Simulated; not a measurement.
# Timings for C3H4CaF2: HF and r²SCAN

C3H4CaF2 has 10 atoms, and is taken here as neutral and with spin multiplicity 1. A run at the r²SCAN-D4/def2-SVP level (114 basis functions) needed 3.3 s, on 2 threads of an Arm Neoverse V1.

Neighbour distances include: Ca–F 1.87 to 2.75 Å, Ca–C 2.35 to 3.08 Å, C–F 1.38 Å, C–C 1.33 to 1.45 Å. Single points, computed with an electronic-structure code. Each one ran with 2 threads of an Arm Neoverse V1.
- r²SCAN-D4 (def2-SVP, 114 functions; no search from other starts): 3.3 s; energy −993.52230 hartree
- HF (STO-3G, 42 functions): 0.24 s; energy −980.39905 hartree

No cost ratio is given, since the runs differ in settings.

The r²SCAN-D4/def2-SVP run was launched with `dft run input.yaml --threads 2 --pin off --max-ram 4350MiB --events-out events.jsonl --progress --plain --runs-dir runs`.

Each time is the wall time of a single run on a host shared with other jobs, which makes it rough. The program was a development build of December 2026, and later builds may differ in speed. Unless noted, its times include a search for a lower state from other starts. The results hold for the settings shown, and need not be converged.
